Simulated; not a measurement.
Timings for CH7OSi: PBE, CCSD(T) and more

CH7OSi has 10 atoms, and is taken here as neutral and with spin multiplicity 2. A run at the CCSD(T)/def2-TZVPP level (202 basis functions) took 2.3 min, on 4 threads of an Arm Neoverse V1.

Neighbour distances: Si–O 1.64 Å, Si–H 1.48 to 1.49 Å, O–H 0.97 Å, C–H 1.08 Å. No bond of normal length joins SiH4O and CH3, which come within 2.21 Å. Single points, run with an electronic-structure code. Settings: unrestricted. Each one ran with 4 threads of an Arm Neoverse V1.

Method     Basis                       Energy (hartree)  Correlation energy (hartree)  Wall time  Notes
LDA        def2-TZVPP (202 functions)  −404.90601        –                             1.0 s
PBE-D4     def2-TZVPP (202 functions)  −406.75411        –                             2.0 s
B97M-V     def2-TZVPP (202 functions)  −406.95511        –                             8.0 s
r²SCAN-D4  def2-TZVPP (202 functions)  −406.96545        –                             4.0 s
HF         STO-3G (26 functions)       −400.83916        –                             0.10 s
B3LYP-D4   def2-TZVPP (202 functions)  −407.09606        –                             2.7 s
PBE0-D4    def2-TZVPP (202 functions)  −406.79676        –                             2.9 s
ωB97M-V    def2-TZVPP (202 functions)  −406.96557        –                             7.5 s
B2PLYP     def2-TZVPP (202 functions)  −406.84210        –                             3.8 s      7 frozen orbitals
MP2        def2-QZVPP (394 functions)  −406.38209        −0.57790                      14 s       7 frozen orbitals
RPA@PBE    def2-TZVPP (202 functions)  −406.69830        −0.94845                      3.7 s      7 frozen orbitals
CCSD(T)    def2-TZVPP (202 functions)  −406.38859        −0.59984                      2.3 min    7 frozen orbitals

No ratio to PBE-D4/def2-TZVPP is drawn for the higher levels, because of different settings or searches for a lower state.

The CCSD(T)/def2-TZVPP run was launched with:
    dft run in.yaml --threads 4 --pin off --events-out ev --progress --plain --max-ram 9574MiB

Times are wall-clock times, each measured once on a host shared with other jobs, which makes it rough. The times of the program are those of a development build of December 2026. Unless noted, its times include a search for a lower state from other starts. The results hold for the settings shown, and need not be converged.
